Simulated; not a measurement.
# How long does r²SCAN take for CBr2F2?

CBr2F2 has 5 atoms, and is taken here as neutral and with spin multiplicity 1. A run at the r²SCAN-D4/def2-SVP level (106 basis functions) needed 2.1 s, on 2 threads of an Arm Neoverse V1.

Neighbour distances: Br–Br 2.61 Å, Br–F 1.88 Å, C–Br 2.02 to 2.11 Å, C–F 1.30 Å. Single points, computed with an electronic-structure code. Hardware for each run: 2 threads of an Arm Neoverse V1.

| Method | Basis | Energy (hartree) | Wall time | Notes |
| --- | --- | --- | --- | --- |
| r²SCAN-D4 | def2-SVP (106 functions) | −5384.98079 | 2.1 s | no search from other starts |
| HF | STO-3G (51 functions) | −5322.57259 | 0.30 s |  |

No cost ratio is given, since the runs differ in settings.

The r²SCAN-D4/def2-SVP run was launched with `dft run input.yaml --threads 2 --pin off --max-ram 4350MiB --events-out events.jsonl --progress --plain --runs-dir runs`.

Times are wall-clock times, each measured once on a host shared with other jobs, which makes it rough. The program was a development build of December 2026, and later builds may differ in speed. Unless noted, its times include a search for a lower state from other starts. Results belong to these settings; their convergence is not shown here.
